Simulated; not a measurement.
# C3H4N: results and run times by method

C3H4N has 8 atoms, and is taken here with a charge of −1 and with spin multiplicity 1. A run at the CCSD(T)/def2-TZVPPD level (216 basis functions) needed 1.7 min, on 2 threads of an Arm Neoverse V2. Every run below took under five minutes.

Neighbour distances: C–N 1.30 to 1.37 Å, C–C 1.35 Å, C–H 1.09 to 1.15 Å. Single points, computed with an electronic-structure code. Settings: def2-TZVPPD (216 functions). Each run used 2 threads of an Arm Neoverse V2.

| Method | Energy (hartree) | Correlation energy (hartree) | HOMO–LUMO gap (eV) | Wall time | Notes |
| --- | --- | --- | --- | --- | --- |
| PBE-D4 | −171.23498 | – | – | 2.6 s |  |
| r²SCAN-D4 | −171.34225 | – | – | 5.5 s |  |
| B3LYP-D4 | −171.46454 | – | – | 3.9 s |  |
| PBE0-D4 | −171.23795 | – | 3.36 | 3.2 s |  |
| ωB97M-V | −171.37298 | – | – | 12 s |  |
| CCSD(T) | −171.07958 | −0.75823 | – | 1.7 min | 4 frozen orbitals |

With matching settings and hardware, r²SCAN-D4 took about 2.2 times as long as PBE-D4, ωB97M-V about 4.5 times and CCSD(T) about 41 times. The highest filled level lies above zero in at least one run, where the extra charge is then held only by the finite basis.

The CCSD(T) run was launched with `dft run in.yaml --threads 2 --pin off --events-out ev --progress --plain --max-ram 4352MiB`.

Each time is the wall time of a single run on a host shared with other jobs, which makes it rough. The program was a development build of December 2026, and later builds may differ in speed. Unless noted, its times include a search for a lower state from other starts. The results hold for the settings shown, and need not be converged.
